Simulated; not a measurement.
# Timings for CH5AlBF: PBE, CCSD(T) and more

CH5AlBF has 9 atoms, and is taken here as neutral and with spin multiplicity 1. A run at the CCSD(T)/def2-TZVPP level (205 basis functions) took 66 s, on 2 threads of an Arm Neoverse V2.

Neighbour distances include: Al–F 2.22 Å, Al–C 2.13 Å, Al–B 1.96 Å, B–C 1.46 Å. Single points, run with an electronic-structure code. Settings: def2-TZVPP (205 functions). Hardware for each run: 2 threads of an Arm Neoverse V2.

| Method | Energy (hartree) | Correlation energy (hartree) | HOMO–LUMO gap (eV) | Wall time | Notes |
| --- | --- | --- | --- | --- | --- |
| PBE-D4 | −407.91559 | – | – | 2.2 s |  |
| r²SCAN-D4 | −408.13134 | – | – | 4.4 s |  |
| B3LYP-D4 | −408.28359 | – | – | 2.8 s |  |
| PBE0-D4 | −407.94820 | – | 5.31 | 2.9 s |  |
| ωB97M-V | −408.15836 | – | – | 9.0 s |  |
| CCSD(T) | −407.49653 | −0.68868 | – | 66 s | 8 frozen orbitals |

At the same numerical settings on the same kind of machine, r²SCAN-D4 took about 2.0 times as long as PBE-D4, ωB97M-V about 4.2 times and CCSD(T) about 31 times.

The CCSD(T) run was launched with `dft run in.yaml --threads 2 --pin off --events-out ev --progress --plain --max-ram 4352MiB`.

Each time is the wall time of a single run on a shared host, where other jobs can slow it. The program was a development build of December 2026, and later builds may differ in speed. Unless noted, its times include a search for a lower state from other starts. Results belong to these settings; their convergence is not shown here.
